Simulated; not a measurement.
# How long does RPA@PBE take for CoB6?

CoB6 has 7 atoms, and is taken here with a charge of −1 and with spin multiplicity 1. A run at the RPA@PBE/def2-TZVPD level (270 basis functions) took 59 s, on 4 threads of an Arm Neoverse V1, building on an earlier run.

Neighbour distances: Co–B 1.75 to 1.84 Å, B–B 1.56 to 1.87 Å. Single points, run with an electronic-structure code. Each one ran with 4 threads of an Arm Neoverse V1.

| Method | Basis | Energy (hartree) | Correlation energy (hartree) | HOMO–LUMO gap (eV) | Wall time | Notes |
| --- | --- | --- | --- | --- | --- | --- |
| BLYP-D4 | def2-TZVPD (270 functions) | −1531.81291 | – | 0.39 | 4.9 s | no search from other starts; started from an earlier run |
| PBE | def2-TZVPP (250 functions) | −1531.32211 | – | – | 4.3 s | no search from other starts |
| r²SCAN-D4 | def2-TZVPD (270 functions) | −1531.64618 | – | 0.53 | 10 s | no search from other starts; started from an earlier run |
| HF | def2-TZVPD (270 functions) | −1529.05692 | – | 5.42 | 27 s | no search from other starts; started from an earlier run |
| PBE0-D4 | def2-TZVPD (270 functions) | −1531.27225 | – | 1.93 | 20 s | no search from other starts; started from an earlier run |
| ωB97M-V | def2-TZVPD (270 functions) | −1531.54942 | – | – | 77 s | also forces |
| ωB97X-V | def2-TZVPD (270 functions) | −1531.48602 | – | 5.32 | 57 s | no search from other starts; started from an earlier run |
| MP2 | def2-TZVPD (270 functions) | −1530.35810 | −1.30117 | – | 87 s | 11 frozen orbitals; no search from other starts; started from an earlier run |
| RPA@PBE | def2-TZVPD (270 functions) | −1530.89898 | −2.04814 | – | 59 s | 11 frozen orbitals; no search from other starts; started from an earlier run |

No ratio to PBE/def2-TZVPP is drawn for the higher levels, since the runs differ in settings. The highest filled level lies above zero in at least one run, where the extra charge is then held only by the finite basis.

The RPA@PBE/def2-TZVPD run was launched with `dft run in.yaml --threads 4 --pin off --events-out ev --progress --plain --max-ram 4787MiB`.

Each time is the wall time of a single run on a shared host, where other jobs can slow it. The times of the program are those of a development build of December 2026. Unless noted, its times include a search for a lower state from other starts. The results hold for the settings shown, and need not be converged.
